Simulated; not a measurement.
# SiNH5SO: results and run times by method

SiNH5SO (SMILES N[SiH](O)S) has 9 atoms, and is taken here as neutral and with spin multiplicity 3, which need not be its ground state. A run at the PBE-QIDH/def2-SVP level (89 basis functions) finished in 13 s, on 2 threads of an Arm Neoverse V1. Every run below took under five minutes.

Neighbour distances include: Si–S 2.14 Å, Si–O 1.64 Å, Si–N 1.70 Å, S–H 1.34 Å. Single points with forces, run with an electronic-structure code. Settings: unrestricted. Each run used 2 threads of an Arm Neoverse V1.

| Method | Basis | Energy (hartree) | Dipole (D) | Wall time | Notes |
| --- | --- | --- | --- | --- | --- |
| ωB97X | ANO-RCC-VTZP (198 functions) | −822.40994 | 2.09 | 97 s |  |
| PBE-QIDH | def2-SVP (89 functions) | −819.57016 | – | 13 s | 12 frozen orbitals |

No ratio is drawn from the two times, since the runs differ in settings.

The PBE-QIDH/def2-SVP run was launched with `dft run in.yaml --threads 2 --pin off --events-out ev --progress --plain --max-ram 4352MiB`.

Times are wall-clock times, each measured once on a host shared with other jobs, which makes it rough. The program was a development build of December 2026, and later builds may differ in speed. Unless noted, its times include a search for a lower state from other starts. The results hold for the settings shown, and need not be converged.
